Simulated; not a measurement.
# How long does CCSD(T) take for CdSiH4O2?

CdSiH4O2 (SMILES [OH][Cd][O][SiH3]) has 8 atoms, and is taken here as neutral and with spin multiplicity 1. A run at the CCSD(T)/def2-TZVPP level (216 basis functions) finished in 3.5 min, on 4 threads of an Arm Neoverse V1. Every run below took under five minutes.

Neighbour distances: Cd–O 1.95 Å, Si–O 1.62 Å, Si–H 1.49 Å, O–H 0.96 Å. Single points, run with an electronic-structure code. Settings: core potential. Each one ran with 4 threads of an Arm Neoverse V1.

| Method | Basis | Energy (hartree) | Correlation energy (hartree) | HOMO–LUMO gap (eV) | Dipole (D) | Wall time | Notes |
| --- | --- | --- | --- | --- | --- | --- | --- |
| LDA | def2-TZVPP (216 functions) | −607.68223 | – | 3.88 | – | 1.1 s |  |
| revPBE-D4 | def2-TZVPP (216 functions) | −610.18824 | – | 4.01 | – | 1.9 s |  |
| B97M-V | def2-TZVPP (216 functions) | −610.10975 | – | 4.44 | – | 8.5 s |  |
| r²SCAN-D4 | def2-TZVPP (216 functions) | −610.19522 | – | 4.55 | 1.72 | 4.7 s | also forces |
| HSE06-D4 | def2-TZVPP (216 functions) | −609.92948 | – | 5.58 | – | 2.6 s |  |
| PBE0-D4 | def2-TZVPP (216 functions) | −609.94426 | – | 6.36 | – | 2.4 s |  |
| r²SCANh-D4 | def2-TZVPP (216 functions) | −610.16719 | – | 5.44 | – | 4.6 s |  |
| PBE-QIDH | def2-TZVPP (216 functions) | −609.79386 | – | – | – | 4.7 s | 7 frozen orbitals |
| MP2 | def2-QZVPP (392 functions) | −609.46051 | −1.46014 | – | – | 14 s | 7 frozen orbitals |
| RPA@PBE | def2-TZVPP (216 functions) | −609.83968 | −1.93275 | – | – | 4.8 s | 7 frozen orbitals |
| CCSD(T) | def2-TZVPP (216 functions) | −609.33463 | −1.35617 | – | – | 3.5 min | 7 frozen orbitals |

On like hardware and at like settings, PBE-QIDH/def2-TZVPP took about 4.3 times as long as LDA/def2-TZVPP, RPA@PBE/def2-TZVPP about 4.3 times and CCSD(T)/def2-TZVPP about 190 times. No ratio to LDA/def2-TZVPP is drawn for r²SCAN-D4/def2-TZVPP or MP2/def2-QZVPP, since the runs differ in settings.

The CCSD(T)/def2-TZVPP run was launched with `dft run in.yaml --threads 4 --pin off --events-out ev --progress --plain --max-ram 10444MiB`.

Times are wall-clock times, each measured once on a shared host, where other jobs can slow it. The program was a development build of December 2026, and later builds may differ in speed. Unless noted, its times include a search for a lower state from other starts. Results belong to these settings; their convergence is not shown here.
